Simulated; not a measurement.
# Timings for C6H5O: PBE, RPA@PBE and more

C6H5O has 12 atoms, and is taken here as neutral and with spin multiplicity 2. A run at the RPA@PBE/def2-SVP level (123 basis functions) finished in 2.3 s, on 8 threads of an Arm Neoverse V2. Every run below took under ten seconds.

Neighbour distances: C–O 1.36 Å, C–C 1.38 to 1.40 Å, O–H 0.96 Å, C–H 1.09 to 1.10 Å. Single points, run with an electronic-structure code. Settings: def2-SVP (123 functions); unrestricted. Hardware for each run: 8 threads of an Arm Neoverse V2.

| Method | Energy (hartree) | Correlation energy (hartree) | Wall time | Notes |
| --- | --- | --- | --- | --- |
| BLYP | −306.44479 | – | 1.1 s |  |
| PBE | −306.18648 | – | 1.1 s |  |
| r²SCAN | −306.38860 | – | 2.6 s |  |
| HF | −304.69257 | – | 2.0 s |  |
| B3LYP | −306.55987 | – | 1.5 s |  |
| PBE0-D4 | −306.21707 | – | 1.5 s |  |
| ωB97M-V | −306.43668 | – | 5.4 s |  |
| B2PLYP | −306.23634 | – | 2.5 s | 7 frozen orbitals |
| MP2 | −305.57622 | −0.88366 | 1.8 s | 7 frozen orbitals |
| RPA@PBE | −306.08130 | −1.45178 | 2.3 s | 7 frozen orbitals |

No ratio to PBE is drawn for the higher levels, because of different settings or searches for a lower state. ⟨S²⟩ of the unrestricted determinant reaches 1.38, against 0.75 for a pure spin state.

The RPA@PBE run was launched with `dft run molecule.yaml --threads 8 --pin off --max-ram 17400MiB --events-out events.jsonl --progress --plain --runs-dir runs`.

Each time is the wall time of a single run on a shared host, where other jobs can slow it. The program was a development build of December 2026, and later builds may differ in speed. Unless noted, its times include a search for a lower state from other starts. Results belong to these settings; their convergence is not shown here.
